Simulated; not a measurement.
# LiCl: results and run times by method

The system is a crystal of composition LiCl. A run at the r²SCAN level (10 atoms, 6×6×2 k mesh) took 4.2 min, on 1 thread of an Arm Neoverse V1.

Cell: 10 atoms, space group P3m1, edges of 3.908, 3.908 and 15.845 Å, angles of 90°, 90° and 120°, 20.96 Å³ per atom. Single points with forces and stress, run with an electronic-structure code. Settings: no spin polarisation. Hardware for each run: 1 thread of an Arm Neoverse V1.

| Method | Basis | k mesh | Gap (eV) | Pressure (GPa) | Wall time | Notes |
| --- | --- | --- | --- | --- | --- | --- |
| PBE | PAW, 420 eV | 6×6×1 | 5.95 | 0.0 | 4.4 s |  |
| PBEsol | PAW, 420 eV | 6×6×2 | 5.75 | −0.9 | 3.0 min | also bands on a path, DOS, Bader charges and populations |
| r²SCAN | PAW, 500 eV | 6×6×2 | 6.61 | −0.6 | 4.2 min | also bands on a path, DOS, Bader charges and populations |

No ratio to PBE is drawn for r²SCAN, since the runs differ in settings.

The r²SCAN run was launched with `dft run input.yaml --threads 1 --pin off --max-ram 2560MiB --backend cpu --events-out ev --progress --plain --runs-dir out`.

Each time is the wall time of a single run on a host shared with other jobs, which makes it rough. The program was a development build of December 2026, and later builds may differ in speed. Gaps are read on the k mesh, which can miss the band edges. The results hold for the settings shown, and need not be converged.
